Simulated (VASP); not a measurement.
# RuN4H14S2O6: results and run times by method

The system is a periodic cell of composition RuN4H14S2O6. A run at the r²SCAN level (54 atoms, 4×3×2 k mesh) needed 7.5 min in VASP, on one NVIDIA H100 GPU and 4 MPI ranks on an AMD EPYC 7R13 (Zen 3). Every run below took under ten minutes.

Cell: 54 atoms, space group P2_1/c, edges of 6.315, 7.092 and 11.767 Å, angles of 90°, 114.4° and 90°, 8.89 Å³ per atom. Single points with forces, stress and field gradients, computed with VASP 6.6.1. Settings: a 4×3×2 k mesh; no spin polarisation. Hardware for each run: one NVIDIA H100 GPU and 4 MPI ranks on an AMD EPYC 7R13 (Zen 3).
- PBE (plane waves to 520 eV with PAW (H, N, O, Ru_pv, S)): 2.7 min; gap 2.39 eV, pressure −0.1 GPa, largest force 0.117 eV/Å
- r²SCAN (plane waves to 580 eV with PAW (H, N, O, Ru_pv, S)): 7.5 min; gap 2.83 eV, pressure −3.5 GPa, largest force 0.675 eV/Å

No ratio is drawn from the two times, since the runs differ in settings. The time of r²SCAN includes a first step with PBE, which took 3.5 min. A busy host probably lengthened the runs of PBE and r²SCAN.

Each step of the r²SCAN run was launched with `mpirun -np 4 vasp_std > vasp.out`.

Each time is the wall time of a single run on a host shared with other jobs, which makes it rough. Other jobs may have used the GPU too. Gaps are read on the k mesh, which can miss the band edges. Results belong to these settings; their convergence is not shown here.
